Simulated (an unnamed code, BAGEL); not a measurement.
# Timings for BSiH4SO: HF and B2PLYP

BSiH4SO (SMILES [SiH3]O[B]S) has 8 atoms, and is taken here as neutral and with spin multiplicity 4, which need not be its ground state. A run at the B2PLYP/def2-TZVPD level (202 basis functions) needed 26 s in the unnamed code, on 4 threads of an Arm Neoverse V1.

Neighbour distances include: Si–O 1.66 Å, B–S 1.80 Å, B–O 1.33 Å, S–H 1.34 Å. Single point with forces, run with the unnamed code. Settings: def2-TZVPD (202 functions); unrestricted. B2PLYP (12 frozen orbitals) took 26 s on 4 threads of an Arm Neoverse V1. Result: energy −789.73813 hartree.

Neighbour distances include: Si–O 1.66 Å, B–S 1.80 Å, B–O 1.33 Å, S–H 1.34 Å. Single point, run with BAGEL 1.2.2. Settings: 6-31G* (72 functions); restricted open-shell; density fitting with qzvpp-jkfit. HF took 2.7 s on 1 thread of an Arm Neoverse V1. Result: energy −788.15276 hartree, dipole 3.70 D.

The B2PLYP/def2-TZVPD run was launched with `dft run in.yaml --threads 4 --pin off --events-out ev --progress --plain --max-ram 10444MiB`.

Each time is the wall time of a single run on a shared host, where other jobs can slow it. The times of the unnamed code are those of a development build of December 2026. Unless noted, its times include a search for a lower state from other starts. The results hold for the settings shown, and need not be converged.
